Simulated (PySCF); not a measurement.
# What ωB97X and PBE0 cost for C4H11NO

C4H11NO (SMILES CC(O)N(C)C) has 17 atoms, and is taken here as neutral and with spin multiplicity 1. An NMR calculation at the PBE0/pcSseg-1 level (157 basis functions) took 16 s in PySCF, on 1 thread of an Arm Neoverse V1. Every run below took under a minute.

Neighbour distances include: C–O 1.42 Å, C–N 1.43 to 1.44 Å, C–C 1.52 Å, O–H 0.96 Å. NMR calculation, computed with PySCF 2.14.0 (with in-house routines). Settings: pcSseg-1 (157 functions); density fitting. PBE0 took 16 s on 1 thread of an Arm Neoverse V1. Result: mean C shielding 137.3 ppm, mean H shielding 29.28 ppm, HOMO–LUMO gap 7.42 eV.

The geometry is the same as above. Single point, computed with PySCF 2.14.0 (with in-house routines). Settings: ma-def2-SVP (163 functions); density fitting. ωB97X-D3(BJ) took 9.0 s on 1 thread of an Arm Neoverse V1. Result: energy −288.93817 hartree, HOMO–LUMO gap 10.46 eV, dipole 1.32 D.

Times are wall-clock times, each measured once on a host shared with other jobs, which makes it rough. Results belong to these settings; their convergence is not shown here.
